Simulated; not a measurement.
# The cost of calculations on C6H6BBr

C6H6BBr (SMILES Bc1cccc(Br)c1) has 14 atoms, and is taken here as neutral and with spin multiplicity 1. A run at the CCSD(T)/def2-SVP level (160 basis functions) finished in 3.0 min, on 2 threads of an Intel Xeon at 2.5 GHz (Skylake/Cascade Lake). Every run below took under five minutes.

Neighbour distances include: C–Br 1.91 Å, C–C 1.39 to 1.41 Å, B–C 1.54 Å, C–H 1.09 Å. Single points, computed with an electronic-structure code. Each one ran with 2 threads of an Intel Xeon at 2.5 GHz (Skylake/Cascade Lake).

| Method | Basis | Energy (hartree) | Correlation energy (hartree) | Wall time | Notes |
| --- | --- | --- | --- | --- | --- |
| MP2 | def2-TZVPP (349 functions) | −2829.19237 | −1.31463 | 63 s | 16 frozen orbitals |
| CCSD(T) | def2-SVP (160 functions) | −2828.46343 | −1.17764 | 3.0 min | 16 frozen orbitals |

No ratio is drawn from the two times, since the runs differ in settings.

Another geometry was used too. Neighbour distances include: C–Br 1.91 Å, C–C 1.38 to 1.40 Å, B–C 1.55 Å, C–H 1.08 Å. Single point, computed with an electronic-structure code. Settings: def2-SVP (160 functions); no search from other starts. r²SCAN-D4 took 7.8 s on 2 threads of an Intel Xeon at 2.5 GHz (Skylake/Cascade Lake). Result: energy −2830.57348 hartree, HOMO–LUMO gap 3.52 eV.

The CCSD(T)/def2-SVP run was launched with `dft run input.yaml --threads 2 --pin off --max-ram 5220MiB --events-out events.jsonl --progress --plain --runs-dir runs`.

Each time is the wall time of a single run on a shared host, where other jobs can slow it. The program was a development build of December 2026, and later builds may differ in speed. Unless noted, its times include a search for a lower state from other starts. The results hold for the settings shown, and need not be converged.
